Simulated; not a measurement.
# The cost of calculations on ZnIn2Te4

The system is a crystal of composition ZnIn2Te4. A run at the HSE06 level (7 atoms, 4×4×4 k mesh) took 2.4 min, on one NVIDIA H100 GPU and 2 threads of an AMD EPYC 7R13 (Zen 3). Every run below took under five minutes.

Cell: 7 atoms, space group I-4, edges of 7.632 Å, angles of 132.1°, 132.1° and 70.1°, 34.32 Å³ per atom. Single points with forces, stress and bands on a path, computed with an electronic-structure code. Settings: no spin polarisation.

| Method | Basis | k mesh | Gap (eV) | Pressure (GPa) | Largest force (eV/Å) | Wall time | Hardware | Notes |
| --- | --- | --- | --- | --- | --- | --- | --- | --- |
| PBE | PAW, 420 eV | 6×6×6 | 0.94 | 1.2 | 0.194 | 38 s | 2 threads, AMD EPYC 7R13 (Zen 3) |  |
| r²SCAN | PAW, 500 eV | 6×6×6 | 1.36 | 0.0 | 0.002 | 44 s | 2 threads, AMD EPYC 7R13 (Zen 3) | also fields on a grid |
| HF | PAW, 420 eV | 4×4×4 | 7.18 | 2.9 | 0.530 | 2.9 min | 1 × NVIDIA H100 + 2 threads, AMD EPYC 7R13 (Zen 3) | also fields on a grid |
| HSE06 | PAW, 420 eV | 4×4×4 | 1.69 | 0.0 | 0.114 | 2.4 min | 1 × NVIDIA H100 + 2 threads, AMD EPYC 7R13 (Zen 3) | also fields on a grid |
| PBE0 | PAW, 420 eV | 4×4×4 | 2.28 | −0.2 | 0.123 | 2.3 min | 1 × NVIDIA H100 + 2 threads, AMD EPYC 7R13 (Zen 3) |  |

No ratio to PBE is drawn for r²SCAN, HSE06 or PBE0, since the runs differ in hardware or settings.

Starting cell: 7 atoms, space group I-4, edges of 7.700 Å, angles of 132.1°, 132.1° and 70°, 35.17 Å³ per atom. Relaxations of cell and atoms, computed with an electronic-structure code. Settings: a 6×6×6 k mesh; no spin polarisation. Each run used 2 threads of an AMD EPYC 7R13 (Zen 3).

| Method | Basis | Relaxed volume (Å³/atom) | Gap (eV) | Wall time |
| --- | --- | --- | --- | --- |
| LDA | PAW, 420 eV | 31.58 | 0.84 | 85 s |
| r²SCAN | PAW, 500 eV | 34.32 | 1.36 | 2.7 min |

No cost ratio is given, since the runs differ in settings.

The r²SCAN (relaxation) run was launched with `dft run input.yaml --threads 2 --pin off --max-ram 20275MiB --backend cpu --events-out ev --progress --plain --runs-dir out`.

Each time is the wall time of a single run on a host shared with other jobs, which makes it rough. Other jobs may have used the GPU too. The times of the program are those of a development build of December 2026. Gaps are read on the k mesh, which can miss the band edges. Results belong to these settings; their convergence is not shown here.
